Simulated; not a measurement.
# CH3BeSe: results and run times by method

CH3BeSe (SMILES [CH3][Be][Se-]) has 6 atoms, and is taken here with a charge of −1 and with spin multiplicity 3, which need not be its ground state. A run at the PBE0/def2-TZVPD level (143 basis functions) finished in 1.8 min, on 1 thread of an Arm Neoverse V1. Every run below took under five minutes.

Neighbour distances: Be–Se 1.96 Å, Be–C 1.72 Å, C–H 1.11 Å. Single point, computed with an electronic-structure code. Settings: def2-TZVPD (143 functions); unrestricted. PBE0 took 1.8 min on 1 thread of an Arm Neoverse V1. Result: energy −2455.85011 hartree.

Another geometry was used too. Neighbour distances: Be–Se 1.93 Å, Be–C 1.74 Å, C–H 1.09 Å. Single point, run with an electronic-structure code. Settings: def2-SVPD (97 functions); unrestricted; no search from other starts. r²SCAN-D4 took 48 s on 1 thread of an Arm Neoverse V1. Result: energy −2455.79896 hartree.

The PBE0/def2-TZVPD run was launched with `dft run input.yaml --threads 1 --pin off --max-ram 2610MiB --events-out events.jsonl --progress --plain --runs-dir runs`.

Times are wall-clock times, each measured once on a host shared with other jobs, which makes it rough. The program was a development build of December 2026, and later builds may differ in speed. Unless noted, its times include a search for a lower state from other starts. The results hold for the settings shown, and need not be converged.
